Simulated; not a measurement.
# What r²SCAN and CCSD(T) cost for C4H4ClFO2

C4H4ClFO2 (SMILES COC(F)=CC(=O)Cl) has 12 atoms, and is taken here as neutral and with spin multiplicity 1. A run at the CCSD(T)/def2-SVP level (136 basis functions) took 29 s, on 4 threads of an Arm Neoverse V1. Every run below took under a minute.

Neighbour distances include: C–Cl 1.83 Å, C–F 1.31 Å, C–O 1.19 to 1.42 Å, C–C 1.36 to 1.45 Å. Single points, computed with an electronic-structure code. Each run used 4 threads of an Arm Neoverse V1.

| Method | Basis | Energy (hartree) | Correlation energy (hartree) | Wall time | Notes |
| --- | --- | --- | --- | --- | --- |
| MP2 | def2-TZVPP (315 functions) | −864.14911 | −1.53511 | 7.8 s | 12 frozen orbitals |
| CCSD(T) | def2-SVP (136 functions) | −863.26102 | −1.28719 | 29 s | 12 frozen orbitals |

No cost ratio is given, since the runs differ in settings.

Another geometry was used too. Neighbour distances include: C–Cl 1.79 Å, C–F 1.32 Å, C–O 1.19 to 1.42 Å, C–C 1.35 to 1.44 Å. Single point, run with an electronic-structure code. Settings: def2-SVP (136 functions); no search from other starts. r²SCAN-D4 took 1.7 s on 4 threads of an Arm Neoverse V1. Result: energy −864.62344 hartree.

The CCSD(T)/def2-SVP run was launched with `dft run input.yaml --threads 4 --pin off --max-ram 7830MiB --events-out events.jsonl --progress --plain --runs-dir runs`.

Times are wall-clock times, each measured once on a host shared with other jobs, which makes it rough. The program was a development build of December 2026, and later builds may differ in speed. Unless noted, its times include a search for a lower state from other starts. Results belong to these settings; their convergence is not shown here.
